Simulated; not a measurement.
# Al17N15 at 3 levels of theory: results, times and hardware

The system is a supercell of composition Al17N15 with a charge of +1 per cell. A run at the HSE06 level (32 atoms, 1×1×1 shifted k mesh) needed 51 s, on one NVIDIA H100 GPU and 2 threads of an AMD EPYC 7R13 (Zen 3), building on an earlier run.

Cell: 32 atoms, edges of 6.260, 6.260 and 10.036 Å, angles of 90°, 90° and 120°, 10.65 Å³ per atom. Single points with forces, computed with an electronic-structure code. Settings: a 1×1×1 shifted k mesh; spin-polarised; total moment held. Hardware for each run: one NVIDIA H100 GPU and 2 threads of an AMD EPYC 7R13 (Zen 3).
- PBE (plane waves to 550 eV with PAW): 22 s; gap 0.63 eV, largest force 0.026 eV/Å, net moment 1.00 μB
- r²SCAN (plane waves to 500 eV with PAW): 13 s; gap 1.01 eV, largest force 0.153 eV/Å, net moment 1.00 μB
- HSE06 (plane waves to 420 eV with PAW; started from an earlier run; also populations, field gradients and analysis of states): 51 s; gap 1.54 eV, largest force 0.176 eV/Å, net moment 1.00 μB

No ratio to PBE is drawn for r²SCAN or HSE06, since the runs differ in settings. At one k point in this cell, the results of HSE06 may be off.

Each time is the wall time of a single run on a host shared with other jobs, which makes it rough. Other jobs may have used the GPU too. The program was a development build of December 2026, and later builds may differ in speed. With spin, its times can include a search for a lower state. Gaps lie between the cell's highest filled and lowest empty level on the k mesh. The 1×1×1 mesh is coarse, and a denser one would cost more. The results hold for the settings shown, and need not be converged.
